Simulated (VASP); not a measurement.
How long does r²SCAN take for Y?

The system is a crystal of composition Y. A relaxation of cell and atoms at the r²SCAN level (1 atom, 16×16×16 k mesh) took 9.6 min in VASP, with 1 MPI rank on an AMD EPYC 9R14 (Zen 4). Every run below took under ten minutes.

Starting cell: 1 atom, space group Pm-3m, edges of 3.276 Å, angles of 90°, 35.15 Å³ per atom. Relaxations of cell and atoms, run with VASP 6.6.1. Settings: no spin polarisation.

Method  Basis               k mesh    Relaxed volume (Å³/atom)  Gap (eV)  Wall time  Hardware
PBE     PAW (Y_sv), 500 eV  12×12×12  34.74                     none      56 s       1 MPI rank, Intel Xeon Platinum 8259CL (Cascade Lake)
r²SCAN  PAW (Y_sv), 600 eV  16×16×16  34.56                     none      9.6 min    1 MPI rank, AMD EPYC 9R14 (Zen 4)

No ratio is drawn from the two times, since the runs differ in hardware and settings. The time of r²SCAN includes a first step with PBE, which took 27 s. A busy host probably lengthened the run of r²SCAN.

Each step of the r²SCAN run was launched with:
    mpirun -np 1 vasp_std > vasp.out

Times are wall-clock times, each measured once on a host shared with other jobs, which makes it rough. Results belong to these settings; their convergence is not shown here.
